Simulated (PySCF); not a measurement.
# Timings for C5H9NSi: LDA and PBE0

C5H9NSi (SMILES C=CC(=C)C=N[SiH3]) has 16 atoms, and is taken here as neutral and with spin multiplicity 1. An NMR calculation at the PBE0/pcSseg-1 level (171 basis functions) finished in 21 s in PySCF, on 1 thread of an Arm Neoverse V1. Every run below took under a minute.

Neighbour distances include: Si–N 1.71 Å, C–N 1.26 Å, C–C 1.33 to 1.46 Å, Si–H 1.46 to 1.47 Å. NMR calculations with field gradients, run with PySCF 2.14.0 (with in-house routines). Settings: density fitting. Hardware for each run: 1 thread of an Arm Neoverse V1.

| Method | Basis | Mean C shielding (ppm) | Mean H shielding (ppm) | HOMO–LUMO gap (eV) | Wall time | Notes |
| --- | --- | --- | --- | --- | --- | --- |
| LDA | STO-3G (48 functions) | 118.3 | 27.35 | 2.48 | 7.7 s | also a triplet excitation |
| PBE0 | pcSseg-1 (171 functions) | 38.4 | 25.40 | 5.20 | 21 s |  |

No ratio is drawn from the two times, since the runs differ in settings.

Times are wall-clock times, each measured once on a host shared with other jobs, which makes it rough. Results belong to these settings; their convergence is not shown here.
